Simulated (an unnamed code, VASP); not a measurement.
# What r²SCAN cost for TaOs

The system is a crystal of composition TaOs. A relaxation of cell and atoms at the r²SCAN level (2 atoms, 14×14×14 k mesh) took 66 s in the unnamed code, on 1 thread of an Intel Xeon Platinum 8259CL (Cascade Lake).

Starting cell: 2 atoms, space group Pm-3m, edges of 3.187 Å, angles of 90°, 16.18 Å³ per atom. Relaxation of cell and atoms, run with the unnamed code. Settings: plane waves to 500 eV with PAW; a 14×14×14 k mesh; no spin polarisation. r²SCAN took 66 s on 1 thread of an Intel Xeon Platinum 8259CL (Cascade Lake). Result: relaxed volume 15.93 Å³/atom, no gap.

Starting cell: 2 atoms, space group Pm-3m, edges of 3.189 Å, angles of 90°, 16.22 Å³ per atom. Relaxation of cell and atoms, run with VASP 6.6.1. Settings: plane waves to 600 eV with PAW (Os, Ta_pv); a 14×14×14 k mesh; no spin polarisation; PBE. Result: relaxed volume 16.23 Å³/atom, no gap.

The r²SCAN run was launched with `dft run input.yaml --threads 1 --pin off --max-ram 2560MiB --backend cpu --events-out ev --progress --plain --runs-dir out`.

Each time is the wall time of a single run on a shared host, where other jobs can slow it. The times of the unnamed code are those of a development build of December 2026. Results belong to these settings; their convergence is not shown here.
